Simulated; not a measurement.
# How long does r²SCAN take for CH5LiO2Si?

CH5LiO2Si has 10 atoms, and is taken here as neutral and with spin multiplicity 1. A run at the r²SCAN-D4/def2-SVP level (94 basis functions) took 6.0 s, on 2 threads of an AMD EPYC (Zen 3). Every run below took under ten seconds.

Neighbour distances include: Si–O 1.62 Å, C–O 1.31 to 1.47 Å, Li–O 1.65 to 2.03 Å, Li–C 2.24 Å. Single points, run with an electronic-structure code. Hardware for each run: 2 threads of an AMD EPYC (Zen 3).

| Method | Basis | Energy (hartree) | Wall time | Notes |
| --- | --- | --- | --- | --- |
| r²SCAN-D4 | def2-SVP (94 functions) | −488.26136 | 6.0 s | no search from other starts |
| HF | STO-3G (34 functions) | −481.00605 | 0.97 s |  |

No cost ratio is given, since the runs differ in settings.

The r²SCAN-D4/def2-SVP run was launched with `dft run input.yaml --threads 2 --pin off --max-ram 4350MiB --events-out events.jsonl --progress --plain --runs-dir runs`.

Each time is the wall time of a single run on a host shared with other jobs, which makes it rough. The program was a development build of December 2026, and later builds may differ in speed. Unless noted, its times include a search for a lower state from other starts. The results hold for the settings shown, and need not be converged.
